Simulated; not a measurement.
# What r²SCAN and CCSD(T) cost for C5H4ClF

C5H4ClF (SMILES FC1C=CC(Cl)=C1) has 11 atoms, and is taken here as neutral and with spin multiplicity 1. A run at the CCSD(T)/def2-SVP level (122 basis functions) needed 32 s, on 2 threads of an AMD EPYC 7R43 (Zen 3). Every run below took under a minute.

Neighbour distances: C–Cl 1.73 Å, C–F 1.38 Å, C–C 1.34 to 1.51 Å, C–H 1.09 to 1.11 Å. Single points, run with an electronic-structure code. Each run used 2 threads of an AMD EPYC 7R43 (Zen 3).
- MP2 (def2-TZVPP, 284 functions; 11 frozen orbitals): 18 s; energy −751.90004 hartree, correlation energy −1.22138 hartree
- CCSD(T) (def2-SVP, 122 functions; 11 frozen orbitals): 32 s; energy −751.22949 hartree, correlation energy −1.04866 hartree

No ratio is drawn from the two times, since the runs differ in settings.

Another geometry was used too. Neighbour distances: C–Cl 1.71 Å, C–F 1.37 Å, C–C 1.33 to 1.51 Å, C–H 1.07 to 1.10 Å. Single point, computed with an electronic-structure code. Settings: def2-SVP (122 functions); no search from other starts. r²SCAN-D4 took 3.9 s on 2 threads of an AMD EPYC 7R43 (Zen 3). Result: energy −752.37787 hartree.

The CCSD(T)/def2-SVP run was launched with `dft run input.yaml --threads 2 --pin off --max-ram 4350MiB --events-out events.jsonl --progress --plain --runs-dir runs`.

Times are wall-clock times, each measured once on a shared host, where other jobs can slow it. The times of the program are those of a development build of December 2026. Unless noted, its times include a search for a lower state from other starts. The results hold for the settings shown, and need not be converged.
